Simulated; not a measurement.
# CH4CaGe: results and run times by method

CH4CaGe has 7 atoms, and is taken here as neutral and with spin multiplicity 3, which need not be its ground state. A run at the PBE0/def2-TZVPD level (163 basis functions) took 11 s, on 1 thread of an Intel Xeon 6975P-C (Granite Rapids). Every run below took under a minute.

Neighbour distances: Ca–Ge 2.89 Å, Ge–C 2.05 Å, Ge–H 1.66 Å, C–H 1.10 Å. Single point, run with an electronic-structure code. Settings: def2-TZVPD (163 functions); unrestricted. PBE0 took 11 s on 1 thread of an Intel Xeon 6975P-C (Granite Rapids). Result: energy −2794.56601 hartree.

Another geometry was used too. Neighbour distances: Ca–Ge 2.59 Å, Ge–C 2.06 Å, Ge–H 1.72 Å, C–H 1.09 to 1.10 Å. Single point, run with an electronic-structure code. Settings: def2-SVP (90 functions); unrestricted; no search from other starts. r²SCAN-D4 took 4.2 s on 1 thread of an Intel Xeon 6975P-C (Granite Rapids). Result: energy −2794.58864 hartree.

The PBE0/def2-TZVPD run was launched with `dft run input.yaml --threads 1 --pin off --max-ram 2610MiB --events-out events.jsonl --progress --plain --runs-dir runs`.

Times are wall-clock times, each measured once on a shared host, where other jobs can slow it. The program was a development build of December 2026, and later builds may differ in speed. Unless noted, its times include a search for a lower state from other starts. The results hold for the settings shown, and need not be converged.
